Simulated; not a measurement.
# What HF and r²SCAN cost for C4H8B2

C4H8B2 (SMILES BC1=CBCC1) has 14 atoms, and is taken here as neutral and with spin multiplicity 1. A run at the r²SCAN-D4/def2-SVP level (124 basis functions) took 3.6 s, on 2 threads of an Intel Xeon at 2.7 GHz. Every run below took under ten seconds.

Neighbour distances: C–C 1.36 to 1.54 Å, B–C 1.54 to 1.58 Å, C–H 1.08 to 1.09 Å, B–H 1.17 Å. Single points, computed with an electronic-structure code. Each one ran with 2 threads of an Intel Xeon at 2.7 GHz.
- r²SCAN-D4 (def2-SVP, 124 functions; no search from other starts): 3.6 s; energy −206.60105 hartree
- HF (STO-3G, 38 functions): 0.62 s; energy −203.00294 hartree

No cost ratio is given, since the runs differ in settings.

The r²SCAN-D4/def2-SVP run was launched with `dft run input.yaml --threads 2 --pin off --max-ram 4350MiB --events-out events.jsonl --progress --plain --runs-dir runs`.

Each time is the wall time of a single run on a shared host, where other jobs can slow it. The times of the program are those of a development build of December 2026. Unless noted, its times include a search for a lower state from other starts. The results hold for the settings shown, and need not be converged.
